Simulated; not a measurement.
C3H2N at 2 levels of theory: results, times and hardware

C3H2N has 6 atoms, and is taken here with a charge of −1 and with spin multiplicity 1. A geometry optimisation at the B3LYP/def2-mTZVP level (82 basis functions) needed 8.3 s, on 2 threads of an AMD EPYC 9B45 (Zen 5). Every run below took under a minute.

Neighbour distances at the start: C–N 1.28 to 1.72 Å, C–C 1.38 to 1.44 Å, N–H 1.04 Å, C–H 1.09 Å. Geometry optimisation, run with an electronic-structure code. Settings: def2-mTZVP (82 functions). B3LYP took 8.3 s on 2 threads of an AMD EPYC 9B45 (Zen 5). Result: energy −170.13963 hartree.

Neighbour distances at the start: C–N 1.27 to 1.73 Å, C–C 1.36 to 1.48 Å, N–H 1.02 Å, C–H 1.09 Å. Geometry optimisation, run with an electronic-structure code. Settings: def2-SVPD (96 functions). PBE-D4 took 14 s on 2 threads of an Arm Neoverse V1. Result: energy −169.77374 hartree.

The B3LYP/def2-mTZVP run was launched with:
    dft run input.yaml --threads 2 --pin off --max-ram 3072MiB --backend cpu --events-out ev --progress --plain --runs-dir out

Times are wall-clock times, each measured once on a shared host, where other jobs can slow it. The program was a development build of December 2026, and later builds may differ in speed. Unless noted, its times include a search for a lower state from other starts. Results belong to these settings; their convergence is not shown here.
